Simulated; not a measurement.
# The cost of calculations on C2H8AlFSi

C2H8AlFSi (SMILES CC[SiH2][AlH][F]) has 13 atoms, and is taken here as neutral and with spin multiplicity 1. A run at the r²SCAN-D4/def2-SVP level (118 basis functions) took 3.6 s, on 2 threads of an Intel Xeon at 2.5 GHz (Skylake/Cascade Lake). Every run below took under ten seconds.

Neighbour distances include: Al–Si 2.42 Å, Al–F 1.65 Å, Si–C 1.93 Å, C–C 1.52 Å. Single points, run with an electronic-structure code. Each run used 2 threads of an Intel Xeon at 2.5 GHz (Skylake/Cascade Lake).

| Method | Basis | Energy (hartree) | Wall time | Notes |
| --- | --- | --- | --- | --- |
| r²SCAN-D4 | def2-SVP (118 functions) | −712.39653 | 3.6 s | no search from other starts |
| HF | STO-3G (41 functions) | −702.17886 | 0.58 s |  |

No cost ratio is given, since the runs differ in settings.

The r²SCAN-D4/def2-SVP run was launched with `dft run input.yaml --threads 2 --pin off --max-ram 4350MiB --events-out events.jsonl --progress --plain --runs-dir runs`.

Times are wall-clock times, each measured once on a shared host, where other jobs can slow it. The times of the program are those of a development build of December 2026. Unless noted, its times include a search for a lower state from other starts. The results hold for the settings shown, and need not be converged.
